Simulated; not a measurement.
The cost of calculations on Al32SO47

The system is a supercell of composition Al32SO47 with a charge of +1 per cell. A run at the HSE06 level (80 atoms, 1×1×1 k mesh) needed 58 s, on 8 threads of an Intel Xeon 6975P-C (Granite Rapids), building on an earlier run. Every run below took under a minute.

Cell: 80 atoms, edges of 10.361 Å, angles of 55.3°, 8.76 Å³ per atom. Single points with forces, run with an electronic-structure code. Settings: a 1×1×1 k mesh; spin-polarised; total moment held. Hardware for each run: 8 threads of an Intel Xeon 6975P-C (Granite Rapids).

Method  Basis                         Gap (eV)  Largest force (eV/Å)  Net moment (μB)  Wall time  Notes
PBE     PAW (an earlier set), 420 eV  0.64      0.036                 1.00             2.5 s      started from an earlier run
r²SCAN  PAW (an earlier set), 500 eV  1.00      0.188                 1.00             11 s
HSE06   PAW (an earlier set), 420 eV  1.90      0.407                 1.00             58 s       started from an earlier run; also populations, field gradients and analysis of states

No ratio to PBE is drawn for r²SCAN or HSE06, since the runs differ in settings. From PBE to HSE06 the gap goes from 0.64 to 1.90 eV.

The HSE06 run was launched with:
    dft run input.yaml --threads 8 --pin off --max-ram 18841MiB --backend cpu --events-out ev --progress --plain --runs-dir out

Each time is the wall time of a single run on a shared host, where other jobs can slow it. The program was a development build of December 2026, and later builds may differ in speed. With spin, its times can include a search for a lower state. Gaps lie between the cell's highest filled and lowest empty level on the k mesh. The 1×1×1 mesh is coarse, and a denser one would cost more. The results hold for the settings shown, and need not be converged.
